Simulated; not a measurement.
How long does PBE0 take for C3H13HfNSi?

C3H13HfNSi has 19 atoms, and is taken here with a charge of +1 and with spin multiplicity 2. A run at the PBE0-D4/def2-TZVP level (279 basis functions) needed 35 s, on 4 threads of an Arm Neoverse V2.

Neighbour distances include: Hf–Si 3.33 Å, Hf–N 2.05 Å, Hf–C 2.22 Å, Si–N 1.76 Å. Single points, computed with an electronic-structure code. Settings: def2-TZVP (279 functions); unrestricted; no search from other starts; core potential. Each one ran with 4 threads of an Arm Neoverse V2.

Method     Energy (hartree)  Wall time  Notes
PBE-D4     −513.85922        9.5 s      started from an earlier run
r²SCAN-D4  −514.11463        44 s       started from an earlier run
PBE0-D4    −513.86581        35 s

No ratio to PBE-D4 is drawn for r²SCAN-D4 or PBE0-D4, because of different settings or a start from an earlier run.

The PBE0-D4 run was launched with:
    dft run in.yaml --threads 4 --pin off --events-out ev --progress --plain --max-ram 4787MiB

Times are wall-clock times, each measured once on a host shared with other jobs, which makes it rough. The times of the program are those of a development build of December 2026. Results belong to these settings; their convergence is not shown here.
